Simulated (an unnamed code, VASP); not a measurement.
# What r²SCAN cost for LuAgTe2

The system is a crystal of composition LuAgTe2. A relaxation of cell and atoms at the r²SCAN+rVV10 level (8 atoms, 6×6×2 k mesh) took 76 s in the unnamed code, on 4 threads of an Arm Neoverse V1.

Starting cell: 8 atoms, space group P6_3/mmc, edges of 4.138, 4.138 and 14.561 Å, angles of 90°, 90° and 120°, 26.99 Å³ per atom. Relaxation of cell and atoms, computed with the unnamed code. Settings: plane waves to 500 eV with PAW; a 6×6×2 k mesh; no spin polarisation. r²SCAN+rVV10 took 76 s on 4 threads of an Arm Neoverse V1. Result: relaxed volume 27.84 Å³/atom, gap 0.84 eV.

The cell is the same as at the start above. Single point with forces and stress, run with VASP 6.6.1. Settings: plane waves to 600 eV with PAW (Ag, Lu, Te); a 6×6×2 k mesh; no spin polarisation; PBEsol with 1 MPI rank on an AMD EPYC (Zen 5). Result: gap 0.38 eV, pressure 0.1 GPa, largest force 0.032 eV/Å.

The r²SCAN+rVV10 run was launched with `dft run input.yaml --threads 4 --pin off --max-ram 4608MiB --backend cpu --events-out ev --progress --plain --runs-dir out`.

Each time is the wall time of a single run on a shared host, where other jobs can slow it. The unnamed code was a development build of December 2026, and later builds may differ in speed. Gaps are read on the k mesh, which can miss the band edges. The results hold for the settings shown, and need not be converged.
